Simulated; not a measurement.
# What PBE and r²SCAN cost for Mo30Sn

The system is a supercell of composition Mo30Sn. A run at the r²SCAN level (31 atoms, 2×2×2 k mesh) needed 3.3 s, on one NVIDIA H100 GPU and 2 threads of an AMD EPYC 7R13 (Zen 3).

Cell: 31 atoms, edges of 8.942 Å, angles of 60°, 16.31 Å³ per atom. Single points with forces, run with an electronic-structure code. Settings: no spin polarisation. Each run used one NVIDIA H100 GPU and 2 threads of an AMD EPYC 7R13 (Zen 3).
- PBE (plane waves to 420 eV with PAW (an earlier set); 4×4×4 mesh): 7.5 s; no gap, largest force 0.207 eV/Å
- r²SCAN (plane waves to 500 eV with PAW (an earlier set); 2×2×2 mesh): 3.3 s; no gap, largest force 0.099 eV/Å

No ratio is drawn from the two times, since the runs differ in settings.

Times are wall-clock times, each measured once on a host shared with other jobs, which makes it rough. Other jobs may have used the GPU too. The times of the program are those of a development build of December 2026. Results belong to these settings; their convergence is not shown here.
